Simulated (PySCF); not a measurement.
# The cost of calculations on Na2AsF6

Na2AsF6 has 9 atoms, and is taken here with a charge of +1 and with spin multiplicity 1. An NMR calculation at the PBE0/aug-pcSseg-1 level (246 basis functions) finished in 63 s in PySCF, on 1 thread of an Arm Neoverse V1.

Neighbour distances: Na–As 2.74 to 2.80 Å, As–F 1.73 to 1.77 Å, Na–F 2.05 to 2.63 Å. NMR calculations, run with PySCF 2.14.0 (with in-house routines). Settings: density fitting. Hardware for each run: 1 thread of an Arm Neoverse V1.
- B97-2 (def2-SVP, 146 functions; continuum solvent, acetonitrile): 24 s; HOMO–LUMO gap 9.21 eV
- PBE0 (aug-pcSseg-1, 246 functions; also field gradients): 63 s; HOMO–LUMO gap 9.64 eV

No ratio is drawn from the two times, since the runs differ in settings.

Each time is the wall time of a single run on a host shared with other jobs, which makes it rough. The results hold for the settings shown, and need not be converged.
